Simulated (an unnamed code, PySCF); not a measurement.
CH6AlClSi at 2 levels of theory: results, times and hardware

CH6AlClSi (SMILES [SiH3][CH2][AlH][Cl+]) has 10 atoms, and is taken here with a charge of +1 and with spin multiplicity 2. A run at the PBE0-DH/cc-pVDZ level (98 basis functions) took 8.5 s in the unnamed code, on 2 threads of an Intel Xeon Platinum 8259CL (Cascade Lake).

Neighbour distances include: Al–Cl 1.99 Å, Si–C 1.96 Å, Al–C 2.03 Å, Si–H 1.46 to 1.47 Å. Single point, run with PySCF 2.14.0 (with in-house routines). Settings: def2-TZVP (178 functions); unrestricted; density fitting; M06-2X. Result: energy −1033.50836 hartree.

Another geometry was used too. Neighbour distances include: Al–Cl 1.88 Å, Si–C 1.84 Å, Al–C 2.08 Å, Si–H 1.44 to 1.62 Å. The geometry need not be a minimum. Single point, run with the unnamed code. Settings: cc-pVDZ (98 functions); unrestricted. PBE0-DH (16 frozen orbitals) took 8.5 s on 2 threads of an Intel Xeon Platinum 8259CL (Cascade Lake). Result: energy −1032.98907 hartree.

The PBE0-DH/cc-pVDZ run was launched with:
    dft run in.yaml --threads 2 --pin off --events-out ev --progress --plain --max-ram 4352MiB

Each time is the wall time of a single run on a host shared with other jobs, which makes it rough. The unnamed code was a development build of December 2026, and later builds may differ in speed. Unless noted, its times include a search for a lower state from other starts. The results hold for the settings shown, and need not be converged.
